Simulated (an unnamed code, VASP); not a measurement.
# How long does HSE06 take for Bi?

The system is a crystal of composition Bi. A relaxation of cell and atoms at the HSE06 level (2 atoms, 4×4×2 k mesh) needed 2.1 min in the unnamed code, on 2 threads of an Arm Neoverse V2.

Starting cell: 2 atoms, space group P2/m, edges of 3.238, 3.222 and 6.444 Å, angles of 90°, 90.7° and 90°, 33.61 Å³ per atom. Relaxations of cell and atoms, run with the unnamed code. Settings: no spin polarisation.
- PBE (plane waves to 420 eV with PAW; 12×12×6 mesh): 98 s on 2 threads of an Arm Neoverse V1; relaxed volume 35.21 Å³/atom, no gap
- r²SCAN (plane waves to 500 eV with PAW; 12×12×6 mesh; also fields on a grid): 2.1 min on 1 thread of an Intel Xeon 6975P-C (Granite Rapids); relaxed volume 34.51 Å³/atom, no gap
- HSE06 (plane waves to 420 eV with PAW; 4×4×2 mesh): 2.1 min on 2 threads of an Arm Neoverse V2; relaxed volume 32.34 Å³/atom, no gap

No ratio to PBE is drawn for r²SCAN or HSE06, since the runs differ in hardware and settings.

The cell is the same as at the start above. Single points with forces and stress, run with VASP 6.6.1. Settings: plane waves to 520 eV with PAW (Bi_d); no spin polarisation.
- PBE (6×6×4 mesh): no gap, pressure 2.3 GPa, largest force 0.035 eV/Å
- r²SCAN (8×8×4 mesh): no gap, pressure 1.1 GPa, largest force 0.025 eV/Å
- PBE0 (4×4×2 mesh): no gap, pressure 0.9 GPa, largest force 0.328 eV/Å

The HSE06 run was launched with `dft run input.yaml --threads 2 --pin off --max-ram 5632MiB --backend cpu --events-out ev --progress --plain --runs-dir out`.

Times are wall-clock times, each measured once on a host shared with other jobs, which makes it rough. The unnamed code was a development build of December 2026, and later builds may differ in speed. The 4×4×2 mesh is coarse, and a denser one would cost more. Results belong to these settings; their convergence is not shown here.
